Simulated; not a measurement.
# The cost of calculations on BSi47C48

The system is a supercell of composition BSi47C48 with a charge of −1 per cell. A run at the HSE06 level (96 atoms, 1×1×1 shifted k mesh) took 14 s, on one NVIDIA H100 GPU and 4 threads of an AMD EPYC 7R13 (Zen 3), building on an earlier run. Every run below took under a minute.

Cell: 96 atoms, edges of 10.718, 10.718 and 10.129 Å, angles of 90°, 90° and 120°, 10.50 Å³ per atom. Single points with forces, run with an electronic-structure code. Settings: no spin polarisation. Each one ran with one NVIDIA H100 GPU and 4 threads of an AMD EPYC 7R13 (Zen 3).
- PBE (plane waves to 420 eV with PAW (an earlier set); 2×2×2 shifted mesh; started from an earlier run; also populations and analysis of states): 6.2 s; gap 2.62 eV, largest force 0.044 eV/Å
- r²SCAN (plane waves to 500 eV with PAW (an earlier set); 1×1×1 shifted mesh): 2.3 s; gap 3.30 eV, largest force 0.245 eV/Å
- HSE06 (plane waves to 420 eV with PAW (an earlier set); 1×1×1 shifted mesh; started from an earlier run; also populations and analysis of states): 14 s; gap 3.87 eV, largest force 0.159 eV/Å

No ratio to PBE is drawn for r²SCAN or HSE06, since the runs differ in settings.

Each time is the wall time of a single run on a host shared with other jobs, which makes it rough. Other jobs may have used the GPU too. The times of the program are those of a development build of December 2026. Gaps lie between the cell's highest filled and lowest empty level on the k mesh. The results hold for the settings shown, and need not be converged.
